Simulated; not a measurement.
How long does CCSDT(Q) take for CHGeSi?

CHGeSi has 4 atoms, and is taken here as neutral and with spin multiplicity 4, which need not be its ground state. A run at the CCSDT(Q)/cc-pVDZ level (64 basis functions) finished in 1.7 min, on 1 thread of an Intel Xeon Platinum 8488C (Sapphire Rapids). Every run below took under five minutes.

Neighbour distances: Ge–Si 2.50 Å, Ge–C 1.91 Å, Si–C 1.74 Å, C–H 1.08 Å. Single points, computed with an electronic-structure code. Settings: cc-pVDZ (64 functions). Each one ran with 1 thread of an Intel Xeon Platinum 8488C (Sapphire Rapids).

Method    Energy (hartree)  Correlation energy (hartree)  Dipole (D)  Wall time  Notes
PBE       −2404.48543       –                             –           8.0 s      unrestricted
revPBE    −2404.77179       –                             –           8.5 s      unrestricted
B97M-V    −2404.52461       –                             –           29 s       unrestricted
r²SCAN    −2404.93241       –                             0.65        20 s       unrestricted; also forces
HF        −2402.55293       –                             –           6.0 s      unrestricted
B3LYP     −2405.05132       –                             –           4.0 s      unrestricted
PBE0      −2404.56107       –                             0.63        4.6 s      unrestricted; also forces
ωB97M-V   −2404.84064       –                             0.71        14 s       unrestricted; also forces
B2PLYP    −2404.40470       –                             –           8.0 s      20 frozen orbitals; unrestricted
MP2       −2402.81929       −0.27300                      –           14 s       20 frozen orbitals; restricted open-shell
RPA@PBE   −2402.98587       −0.47768                      –           11 s       20 frozen orbitals; unrestricted
CCSD(T)   −2402.86459       −0.31829                      –           41 s       20 frozen orbitals; restricted open-shell; also forces
CCSDT(Q)  −2402.86862       −0.32231                      –           1.7 min    20 frozen orbitals; restricted open-shell

No ratio to PBE is drawn for the higher levels, because of different settings or searches for a lower state. CCSDT(Q) lies 4.03 millihartree below CCSD(T). The T1 diagnostic reaches 0.063, so coupled cluster is less dependable here than usual.

The CCSDT(Q) run was launched with:
    dft run in.yaml --threads 1 --pin off --events-out ev --progress --plain --max-ram 2393MiB

Each time is the wall time of a single run on a host shared with other jobs, which makes it rough. The times of the program are those of a development build of December 2026. Unless noted, its times include a search for a lower state from other starts. The results hold for the settings shown, and need not be converged.
